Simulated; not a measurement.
Timings for CH3BN: PBE, CCSD(T) and more

CH3BN (SMILES BC=[N-]) has 6 atoms, and is taken here with a charge of −1 and with spin multiplicity 1. A run at the CCSD(T)/def2-TZVPPD level (162 basis functions) needed 2.8 min, on 2 threads of an Intel Xeon at 2.5 GHz. Every run below took under five minutes.

Neighbour distances: C–N 1.25 Å, B–C 1.59 Å, C–H 1.13 Å, B–H 1.21 to 1.22 Å. The geometry need not be a minimum. Single points with forces, run with an electronic-structure code. Settings: def2-TZVPPD (162 functions). Hardware for each run: 2 threads of an Intel Xeon at 2.5 GHz.

Method     Energy (hartree)  Correlation energy (hartree)  HOMO–LUMO gap (eV)  Wall time  Notes
PBE-D4     −119.35737        –                             –                   3.5 s
r²SCAN-D4  −119.43580        –                             –                   4.5 s
PBE0-D4    −119.35813        –                             3.63                3.9 s
ωB97M-V    −119.45478        –                             –                   11 s
CCSD(T)    −119.24785        −0.54357                      –                   2.8 min    3 frozen orbitals

With matching settings and hardware, r²SCAN-D4 took about 1.3 times as long as PBE-D4, ωB97M-V about 3.2 times and CCSD(T) about 47 times. The highest filled level lies above zero in at least one run, where the extra charge is then held only by the finite basis.

The CCSD(T) run was launched with:
    dft run in.yaml --threads 2 --pin off --events-out ev --progress --plain --max-ram 3481MiB

Times are wall-clock times, each measured once on a shared host, where other jobs can slow it. The times of the program are those of a development build of December 2026. Unless noted, its times include a search for a lower state from other starts. Results belong to these settings; their convergence is not shown here.
